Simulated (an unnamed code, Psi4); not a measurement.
# The cost of calculations on CH4FGeO

CH4FGeO has 8 atoms, and is taken here as neutral and with spin multiplicity 2. A run at the CAM-B3LYP/def2-SVP level (94 basis functions) took 28 s in Psi4, on 1 thread of an AMD EPYC 7571.

Neighbour distances include: Ge–F 1.74 Å, Ge–O 1.77 Å, Ge–C 1.92 Å, Ge–H 1.54 Å. Single point, computed with Psi4 1.11. Settings: def2-SVP (94 functions); unrestricted; density fitting. CAM-B3LYP took 28 s on 1 thread of an AMD EPYC 7571. Result: energy −2292.18574 hartree, dipole 1.94 D.

Another geometry was used too. Neighbour distances include: Ge–F 1.76 Å, Ge–O 1.77 Å, Ge–C 1.91 Å, Ge–H 1.54 Å. Single point, run with the unnamed code. Settings: def2-SVP (94 functions); unrestricted; PBE. Result: energy −2291.60085 hartree.

The CAM-B3LYP run was launched with `psi4 input.inp input.out -n 1`.

Times are wall-clock times, each measured once on a shared host, where other jobs can slow it. Results belong to these settings; their convergence is not shown here.
